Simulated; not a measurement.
# Timings for Mg5S4I2: PBE and PBE0

Mg5S4I2 has 11 atoms, and is taken here with a charge of +1 and with spin multiplicity 2. A run at the PBE0-D4/def2-SVP level (214 basis functions) needed 44 s, on 4 threads of an Arm Neoverse V1, building on an earlier run. Every run below took under a minute.

Neighbour distances: Mg–I 2.59 to 2.81 Å, Mg–S 2.38 to 2.62 Å, Mg–Mg 2.93 to 3.24 Å. Single points, run with an electronic-structure code. Settings: def2-SVP (214 functions); unrestricted; no search from other starts; core potential; started from an earlier run. Each one ran with 4 threads of an Arm Neoverse V1.
- PBE-D4: 36 s; energy −3186.76416 hartree
- PBE0-D4: 44 s; energy −3187.04169 hartree

No cost ratio is given, because of a start from an earlier run.

The PBE0-D4 run was launched with `dft run in.yaml --threads 4 --pin off --events-out ev --progress --plain --max-ram 6963MiB`.

Times are wall-clock times, each measured once on a host shared with other jobs, which makes it rough. The program was a development build of December 2026, and later builds may differ in speed. Results belong to these settings; their convergence is not shown here.
